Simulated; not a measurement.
# What PBE and PBE0 cost for C2H3CuFN

C2H3CuFN has 8 atoms, and is taken here with a charge of −1 and with spin multiplicity 2. A run at the PBE0-D4/def2-TZVPD level (226 basis functions) took 46 s, on 4 threads of an Arm Neoverse V1, building on an earlier run. Every run below took under a minute.

Neighbour distances: Cu–F 1.75 Å, Cu–C 1.77 Å, C–N 1.18 to 1.41 Å, C–H 1.11 Å. Single points, run with an electronic-structure code. Settings: def2-TZVPD (226 functions); unrestricted; no search from other starts; started from an earlier run. Each one ran with 4 threads of an Arm Neoverse V1.

| Method | Energy (hartree) | Wall time |
| --- | --- | --- |
| PBE-D4 | −1872.76590 | 14 s |
| r²SCAN-D4 | −1873.12521 | 43 s |
| PBE0-D4 | −1872.74570 | 46 s |

No ratio to PBE-D4 is drawn for r²SCAN-D4 or PBE0-D4, because of a start from an earlier run. The highest filled level lies above zero in at least one run, where the extra charge is then held only by the finite basis.

The PBE0-D4 run was launched with `dft run in.yaml --threads 4 --pin off --events-out ev --progress --plain --max-ram 3916MiB`.

Each time is the wall time of a single run on a host shared with other jobs, which makes it rough. The program was a development build of December 2026, and later builds may differ in speed. Results belong to these settings; their convergence is not shown here.
